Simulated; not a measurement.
# What PBE and HSE06 cost for Cs2Se

The system is a crystal of composition Cs2Se. A run at the HSE06 level (6 atoms, 2×2×2 k mesh) finished in 54 s, on 4 threads of an Arm Neoverse N1.

Cell: 6 atoms, space group Fdd2, edges of 10.146, 6.046 and 11.150 Å, angles of 64.6°, 32.6° and 82.9°, 48.24 Å³ per atom. Single points with forces and stress, run with an electronic-structure code. Settings: plane waves to 420 eV with PAW; no spin polarisation. Each one ran with 4 threads of an Arm Neoverse N1.

| Method | k mesh | Gap (eV) | Pressure (GPa) | Largest force (eV/Å) | Wall time | Notes |
| --- | --- | --- | --- | --- | --- | --- |
| PBE | 4×4×4 | 1.90 | 0.3 | 0.026 | 11 s | also fields on a grid |
| HSE06 | 2×2×2 | 2.72 | 0.1 | 0.037 | 54 s |  |

No ratio is drawn from the two times, since the runs differ in settings.

The HSE06 run was launched with `dft run input.yaml --threads 4 --pin off --max-ram 4608MiB --backend cpu --events-out ev --progress --plain --runs-dir out`.

Each time is the wall time of a single run on a host shared with other jobs, which makes it rough. The times of the program are those of a development build of December 2026. Gaps are read on the k mesh, which can miss the band edges. Results belong to these settings; their convergence is not shown here.
